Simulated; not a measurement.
# Timings for GaGeSiH4Cl: HF and r²SCAN

GaGeSiH4Cl (SMILES [Cl][GaH-]1[SiH2][GeH+]1) has 8 atoms, and is taken here as neutral and with spin multiplicity 1. A run at the r²SCAN-D4/def2-SVP level (120 basis functions) needed 2.7 s, on 2 threads of an Intel Xeon Platinum 8259CL (Cascade Lake). Every run below took under ten seconds.

Neighbour distances include: Ga–Ge 2.53 Å, Ga–Cl 2.12 Å, Ge–Si 2.35 Å, Ga–Si 2.80 Å. Single points, run with an electronic-structure code. Each one ran with 2 threads of an Intel Xeon Platinum 8259CL (Cascade Lake).

| Method | Basis | Energy (hartree) | HOMO–LUMO gap (eV) | Wall time | Notes |
| --- | --- | --- | --- | --- | --- |
| r²SCAN-D4 | def2-SVP (120 functions) | −4753.16127 | 2.41 | 2.7 s | no search from other starts |
| HF | STO-3G (58 functions) | −4695.13760 | – | 0.95 s |  |

No cost ratio is given, since the runs differ in settings.

The r²SCAN-D4/def2-SVP run was launched with `dft run input.yaml --threads 2 --pin off --max-ram 4350MiB --events-out events.jsonl --progress --plain --runs-dir runs`.

Each time is the wall time of a single run on a shared host, where other jobs can slow it. The program was a development build of December 2026, and later builds may differ in speed. Unless noted, its times include a search for a lower state from other starts. Results belong to these settings; their convergence is not shown here.
